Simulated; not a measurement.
# CHFGaOS at 2 levels of theory: results, times and hardware

CHFGaOS has 6 atoms, and is taken here with a charge of +1 and with spin multiplicity 1. A run at the r²SCAN-D4/def2-SVP level (97 basis functions) took 1.2 s, on 1 thread of an AMD EPYC 9R45 (Zen 5).

Neighbour distances: C–S 1.69 Å, C–F 1.38 Å, C–O 1.21 Å, S–H 1.34 Å. No bond of normal length joins CHFOS and Ga, which come within 2.39 Å. Single points, computed with an electronic-structure code. Each one ran with 1 thread of an AMD EPYC 9R45 (Zen 5).

| Method | Basis | Energy (hartree) | HOMO–LUMO gap (eV) | Wall time | Notes |
| --- | --- | --- | --- | --- | --- |
| r²SCAN-D4 | def2-SVP (97 functions) | −2535.92318 | 4.90 | 1.2 s | no search from other starts |
| HF | STO-3G (43 functions) | −2503.70854 | – | 1.2 s |  |

No cost ratio is given, since the runs differ in settings.

The r²SCAN-D4/def2-SVP run was launched with `dft run input.yaml --threads 1 --pin off --max-ram 2610MiB --events-out events.jsonl --progress --plain --runs-dir runs`.

Times are wall-clock times, each measured once on a shared host, where other jobs can slow it. The program was a development build of December 2026, and later builds may differ in speed. Unless noted, its times include a search for a lower state from other starts. The results hold for the settings shown, and need not be converged.
